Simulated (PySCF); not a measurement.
# C3H4ClOS2Sc: results and run times by method

C3H4ClOS2Sc has 12 atoms, and is taken here with a charge of +2 and with spin multiplicity 1. An NMR calculation at the PBE0/pcSseg-1 level (205 basis functions) finished in 56 s in PySCF, on 1 thread of an Intel Xeon 6975P-C (Granite Rapids). Every run below took under a minute.

Neighbour distances include: Sc–Cl 2.55 Å, Sc–S 2.43 to 3.00 Å, Sc–O 1.97 Å, Sc–C 2.36 to 2.54 Å. NMR calculations, computed with PySCF 2.14.0 (with in-house routines). Settings: density fitting. Each one ran with 1 thread of an Intel Xeon 6975P-C (Granite Rapids).
- PBE0 (pcSseg-1, 205 functions; also field gradients and a triplet excitation): 56 s; mean C shielding 69.0 ppm, mean H shielding 25.39 ppm, HOMO–LUMO gap 4.11 eV
- WP04 (pcSseg-0, 110 functions): 22 s; mean C shielding 54.3 ppm, mean H shielding 26.41 ppm, HOMO–LUMO gap 3.12 eV

No ratio is drawn from the two times, since the runs differ in settings.

Times are wall-clock times, each measured once on a shared host, where other jobs can slow it. The results hold for the settings shown, and need not be converged.
